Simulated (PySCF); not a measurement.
# What KT3 and PBE0 cost for C7H6N2

C7H6N2 (SMILES c1ccn2cncc2c1) has 15 atoms, and is taken here as neutral and with spin multiplicity 1. An NMR calculation at the PBE0/pcSseg-2 level (408 basis functions) finished in 3.3 min in PySCF, on 2 threads of an Intel Xeon at 2.5 GHz.

Neighbour distances: C–N 1.31 to 1.40 Å, C–C 1.35 to 1.42 Å, C–H 1.08 Å. NMR calculations, run with PySCF 2.14.0 (with in-house routines). Settings: pcSseg-2 (408 functions); density fitting. Each run used 2 threads of an Intel Xeon at 2.5 GHz.

| Method | Mean C shielding (ppm) | Mean H shielding (ppm) | HOMO–LUMO gap (eV) | Wall time | Notes |
| --- | --- | --- | --- | --- | --- |
| KT3 | 64.1 | 24.26 | 3.00 | 3.2 min |  |
| B97-2 | 58.1 | 24.11 | 4.42 | 2.2 min |  |
| PBE0 | 56.2 | 23.95 | 4.68 | 3.3 min | also field gradients, a triplet excitation and fields on a grid |
| ωB97X-D | 54.7 | 24.05 | 8.05 | 2.9 min |  |

At the same numerical settings on the same kind of machine, ωB97X-D took about as long as KT3. No ratio to KT3 is drawn for PBE0, since the runs differ in settings.

Times are wall-clock times, each measured once on a host shared with other jobs, which makes it rough. Results belong to these settings; their convergence is not shown here.
